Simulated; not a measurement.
# How long does CCSD(T) take for CH5CaN?

CH5CaN (SMILES [CH2]1[NH2+][CaH-]1) has 8 atoms, and is taken here as neutral and with spin multiplicity 1. A run at the CCSD(T)/def2-TZVP level (128 basis functions) finished in 71 s, on 1 thread of an AMD EPYC (Zen 3). Every run below took under five minutes.

Neighbour distances include: Ca–N 2.76 Å, Ca–C 2.31 Å, C–N 1.49 Å, Ca–H 1.82 Å. Single points, run with an electronic-structure code. Hardware for each run: 1 thread of an AMD EPYC (Zen 3).
- r²SCAN-D4 (def2-SVP, 77 functions; no search from other starts): 6.0 s; energy −773.12808 hartree
- HF (STO-3G, 28 functions): 0.99 s; energy −763.88126 hartree

No ratio is drawn from the two times, since the runs differ in settings.

Another geometry was used too. Neighbour distances include: Ca–N 2.36 Å, Ca–C 2.35 Å, C–N 1.51 Å, Ca–H 2.06 Å. Single point, computed with an electronic-structure code. Settings: def2-TZVP (128 functions). CCSD(T) (7 frozen orbitals) took 71 s on 1 thread of an AMD EPYC (Zen 3). Result: energy −772.63217 hartree, correlation energy −0.66368 hartree.

The CCSD(T)/def2-TZVP run was launched with `dft run input.yaml --threads 1 --pin off --max-ram 2610MiB --events-out events.jsonl --progress --plain --runs-dir runs`.

Times are wall-clock times, each measured once on a shared host, where other jobs can slow it. The times of the program are those of a development build of December 2026. Unless noted, its times include a search for a lower state from other starts. The results hold for the settings shown, and need not be converged.
